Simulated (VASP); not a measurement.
WS3: results and run times by method

The system is a slab of composition WS3. A run at the r²SCAN-D3(BJ) level (4 atoms, 9×9×1 k mesh) took 39 min in VASP, with 1 MPI rank on an AMD EPYC (Zen 3).

Cell: 4 atoms, edges of 3.160, 3.160 and 18.652 Å, angles of 90°, 90° and 120°. Single point with forces, stress and populations, computed with VASP 6.6.1. Settings: plane waves to 400 eV with PAW (S, W_sv); a 9×9×1 k mesh; spin-polarised. PBE-D3(BJ) took 2.2 min with 1 MPI rank on an Intel Xeon Platinum 8488C (Sapphire Rapids). Result: no gap, largest force 0.075 eV/Å, net moment 0.68 μB.

Cell: 4 atoms, edges of 3.160, 3.160 and 18.652 Å, angles of 90°, 90° and 120°. Its atoms' positions may differ from those above. Single point with forces, stress, populations and fields on a grid, computed with VASP 6.6.1. Settings: plane waves to 440 eV with PAW (S, W_sv); a 9×9×1 k mesh; spin-polarised; symmetry off. r²SCAN-D3(BJ) took 39 min with 1 MPI rank on an AMD EPYC (Zen 3). Result: no gap, largest force 0.729 eV/Å.

The forces show that the atoms are well away from equilibrium. The time of r²SCAN-D3(BJ) includes a first step with PBE, which took 12 min.

Each step of the r²SCAN-D3(BJ) run was launched with:
    mpirun -np 1 vasp_std > vasp.out

Times are wall-clock times, each measured once on a shared host, where other jobs can slow it. Results belong to these settings; their convergence is not shown here.
